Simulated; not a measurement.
# What HF and r²SCAN cost for C3H3GaMg

C3H3GaMg has 8 atoms, and is taken here as neutral and with spin multiplicity 1. A run at the r²SCAN-D4/def2-SVP level (107 basis functions) finished in 3.3 s, on 2 threads of an Arm Neoverse V1. Every run below took under ten seconds.

Neighbour distances: Ga–C 2.24 to 2.41 Å, Mg–C 2.05 Å, C–C 1.37 to 1.45 Å, C–H 1.09 to 1.10 Å. Single points, run with an electronic-structure code. Each one ran with 2 threads of an Arm Neoverse V1.
- r²SCAN-D4 (def2-SVP, 107 functions; no search from other starts): 3.3 s; energy −2240.41548 hartree
- HF (STO-3G, 45 functions): 1.3 s; energy −2211.69531 hartree

No cost ratio is given, since the runs differ in settings.

The r²SCAN-D4/def2-SVP run was launched with `dft run input.yaml --threads 2 --pin off --max-ram 4350MiB --events-out events.jsonl --progress --plain --runs-dir runs`.

Each time is the wall time of a single run on a host shared with other jobs, which makes it rough. The program was a development build of December 2026, and later builds may differ in speed. Unless noted, its times include a search for a lower state from other starts. Results belong to these settings; their convergence is not shown here.
